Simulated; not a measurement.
# The cost of calculations on VNHF3

VNHF3 has 6 atoms, and is taken here with a charge of −1 and with spin multiplicity 2. A run at the PBE0-D4/def2-TZVPD level (214 basis functions) took 8.0 s, on 4 threads of an Intel Xeon 6975P-C (Granite Rapids), building on an earlier run.

Neighbour distances: V–F 1.73 Å, V–N 1.61 Å, N–H 1.03 Å. Single points, computed with an electronic-structure code. Settings: def2-TZVPD (214 functions); unrestricted; no search from other starts; started from an earlier run. Hardware for each run: 4 threads of an Intel Xeon 6975P-C (Granite Rapids).
- PBE-D4: 5.0 s; energy −1298.72819 hartree
- r²SCAN-D4: 9.0 s; energy −1299.10837 hartree
- PBE0-D4: 8.0 s; energy −1298.70875 hartree

No ratio to PBE-D4 is drawn for r²SCAN-D4 or PBE0-D4, because of a start from an earlier run. The highest filled level lies above zero in at least one run, where the extra charge is then held only by the finite basis.

The PBE0-D4 run was launched with `dft run in.yaml --threads 4 --pin off --events-out ev --progress --plain --max-ram 3916MiB`.

Each time is the wall time of a single run on a shared host, where other jobs can slow it. The times of the program are those of a development build of December 2026. The results hold for the settings shown, and need not be converged.
